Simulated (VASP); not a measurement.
# Ti4Al4N3 at 2 levels of theory: results, times and hardware

The system is an interface cell of composition Ti4Al4N3. A run at the r²SCAN+rVV10 level (11 atoms, 15×15×1 k mesh) finished in 50 min in VASP, with 1 MPI rank on an AMD EPYC (Zen 5).

Cell: 11 atoms, edges of 2.974, 2.974 and 28.559 Å, angles of 90°, 90° and 120°. Single point with forces and stress, run with VASP 6.6.1. Settings: plane waves to 520 eV with PAW (Al, N, Ti_sv); a 10×10×1 k mesh; no spin polarisation. PBE-D3(BJ) took 7.8 min with 1 MPI rank on an AMD EPYC (Zen 5). Result: no gap, largest force 0.035 eV/Å.

Another structure of this composition: 11 atoms, edges of 2.988, 2.988 and 28.001 Å, angles of 90°, 90° and 120°. Single point with forces and stress, run with VASP 6.6.1. Settings: plane waves to 580 eV with PAW (Al, N, Ti_sv); a 15×15×1 k mesh; no spin polarisation. r²SCAN+rVV10 took 50 min with 1 MPI rank on an AMD EPYC (Zen 5). Result: no gap, largest force 0.116 eV/Å.

The time of r²SCAN+rVV10 includes a first step with PBE, which took 14 min.

Each step of the r²SCAN+rVV10 run was launched with `mpirun -np 1 vasp_std > vasp.out`.

Each time is the wall time of a single run on a host shared with other jobs, which makes it rough. Results belong to these settings; their convergence is not shown here.
